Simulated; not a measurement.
The cost of calculations on Hf7H2O16

The system is a supercell of composition Hf7H2O16. A run at the HSE06 level (25 atoms, 1×1×1 shifted k mesh) needed 60 s, on one NVIDIA H100 GPU and 2 threads of an AMD EPYC 7R13 (Zen 3), building on an earlier run.

Cell: 25 atoms, edges of 7.471, 6.784 and 7.336 Å, angles of 63.8°, 65.7° and 61.7°, 11.36 Å³ per atom. Single points with forces, computed with an electronic-structure code. Settings: a 1×1×1 shifted k mesh; spin-polarised; total moment held. Each run used one NVIDIA H100 GPU and 2 threads of an AMD EPYC 7R13 (Zen 3).

Method  Basis                         Gap (eV)  Largest force (eV/Å)  Net moment (μB)  Wall time  Notes
PBE     PAW (an earlier set), 550 eV  0.32      0.022                 2.00             5.9 s
r²SCAN  PAW (an earlier set), 500 eV  0.42      0.481                 2.00             8.9 s
HSE06   PAW (an earlier set), 420 eV  1.14      1.440                 2.00             60 s       started from an earlier run; also populations, field gradients and analysis of states

No ratio to PBE is drawn for r²SCAN or HSE06, since the runs differ in settings. At one k point in this cell, the results of HSE06 may be off.

Each time is the wall time of a single run on a host shared with other jobs, which makes it rough. Other jobs may have used the GPU too. The program was a development build of December 2026, and later builds may differ in speed. With spin, its times can include a search for a lower state. Gaps lie between the cell's highest filled and lowest empty level on the k mesh. The 1×1×1 mesh is coarse, and a denser one would cost more. The results hold for the settings shown, and need not be converged.
